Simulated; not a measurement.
The cost of calculations on C2H7NS

C2H7NS (SMILES CNCS) has 11 atoms, and is taken here as neutral and with spin multiplicity 1. A run at the CCSD(T)/def2-TZVPP level (233 basis functions) finished in 4.9 min, on 2 threads of an AMD EPYC 7B13 (Zen 3).

Neighbour distances include: C–S 1.82 Å, C–N 1.44 to 1.45 Å, S–H 1.34 Å, N–H 1.01 Å. Single points, computed with an electronic-structure code. Each one ran with 2 threads of an AMD EPYC 7B13 (Zen 3).

Method        Basis                       Energy (hartree)  Correlation energy (hartree)  HOMO–LUMO gap (eV)  Dipole (D)  Wall time  Notes
LDA           def2-TZVPP (233 functions)  −530.83174        –                             4.67                –           1.5 s
revPBE-D4     def2-TZVPP (233 functions)  −533.32707        –                             4.80                –           2.3 s
B97M-V        def2-TZVPP (233 functions)  −533.30515        –                             5.39                –           9.5 s
r²SCAN-D4     def2-TZVPP (233 functions)  −533.30722        –                             5.41                2.25        5.5 s      also forces
CAM-B3LYP-D4  def2-TZVPP (233 functions)  −533.36159        –                             9.40                –           3.8 s
HSE06-D4      def2-TZVPP (233 functions)  −533.10564        –                             6.28                –           3.7 s
PBE0-D4       def2-TZVPP (233 functions)  −533.12149        –                             7.06                –           3.3 s
B2PLYP        def2-TZVPP (233 functions)  −533.16673        –                             –                   –           6.5 s      8 frozen orbitals
MP2           def2-QZVPP (451 functions)  −532.65310        −0.79802                      –                   –           28 s       8 frozen orbitals
RPA@PBE       def2-TZVPP (233 functions)  −533.03931        −1.24595                      –                   –           6.0 s      8 frozen orbitals
CCSD(T)       def2-TZVPP (233 functions)  −532.66128        −0.82438                      –                   –           4.9 min    8 frozen orbitals

At the same numerical settings on the same kind of machine, B2PLYP/def2-TZVPP took about 4.3 times as long as LDA/def2-TZVPP, RPA@PBE/def2-TZVPP about 4.0 times and CCSD(T)/def2-TZVPP about 190 times. No ratio to LDA/def2-TZVPP is drawn for r²SCAN-D4/def2-TZVPP or MP2/def2-QZVPP, since the runs differ in settings.

The CCSD(T)/def2-TZVPP run was launched with:
    dft run in.yaml --threads 2 --pin off --events-out ev --progress --plain --max-ram 4352MiB

Each time is the wall time of a single run on a shared host, where other jobs can slow it. The times of the program are those of a development build of December 2026. Unless noted, its times include a search for a lower state from other starts. The results hold for the settings shown, and need not be converged.
